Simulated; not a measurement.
# Timings for Li2MgSi: PBE and r²SCAN

The system is a crystal of composition Li2MgSi. A relaxation of cell and atoms at the r²SCAN level (16 atoms, 6×6×6 k mesh) finished in 67 s, on 1 thread of an Intel Xeon Gold 6455B (Sapphire Rapids).

Starting cell: 16 atoms, space group P-43m, edges of 6.336 Å, angles of 90°, 15.90 Å³ per atom. Relaxations of cell and atoms, computed with an electronic-structure code. Settings: a 6×6×6 k mesh; no spin polarisation.

| Method | Basis | Relaxed volume (Å³/atom) | Gap (eV) | Wall time | Hardware |
| --- | --- | --- | --- | --- | --- |
| PBE | PAW, 420 eV | 16.07 | 0.18 | 1.8 min | 1 thread, Arm Neoverse V1 |
| r²SCAN | PAW, 500 eV | 16.03 | 0.37 | 67 s | 1 thread, Intel Xeon Gold 6455B (Sapphire Rapids) |

No ratio is drawn from the two times, since the runs differ in hardware and settings.

The r²SCAN run was launched with `dft run input.yaml --threads 1 --pin off --max-ram 2560MiB --backend cpu --events-out ev --progress --plain --runs-dir out`.

Times are wall-clock times, each measured once on a shared host, where other jobs can slow it. The program was a development build of December 2026, and later builds may differ in speed. Gaps are read on the k mesh, which can miss the band edges. The results hold for the settings shown, and need not be converged.
